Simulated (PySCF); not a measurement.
# How long does PBE0 take for C4H8BF2NO?

C4H8BF2NO (SMILES CC(=O)NCCB(F)F) has 17 atoms, and is taken here as neutral and with spin multiplicity 1. An NMR calculation at the PBE0/pcSseg-1 level (193 basis functions) took 30 s in PySCF, on 1 thread of an Arm Neoverse V1. Every run below took under a minute.

Neighbour distances include: C–O 1.22 Å, B–F 1.32 Å, C–N 1.36 to 1.44 Å, C–C 1.51 to 1.53 Å. NMR calculations, run with PySCF 2.14.0 (with in-house routines). Settings: pcSseg-1 (193 functions); density fitting. Hardware for each run: 1 thread of an Arm Neoverse V1.

| Method | Mean C shielding (ppm) | Mean H shielding (ppm) | HOMO–LUMO gap (eV) | Wall time | Notes |
| --- | --- | --- | --- | --- | --- |
| KT2 | 125.3 | 28.89 | 5.09 | 41 s |  |
| PBE0 | 122.6 | 28.72 | 7.77 | 30 s | continuum solvent, methanol |

No cost ratio is given, since the runs differ in settings.

Times are wall-clock times, each measured once on a shared host, where other jobs can slow it. The results hold for the settings shown, and need not be converged.
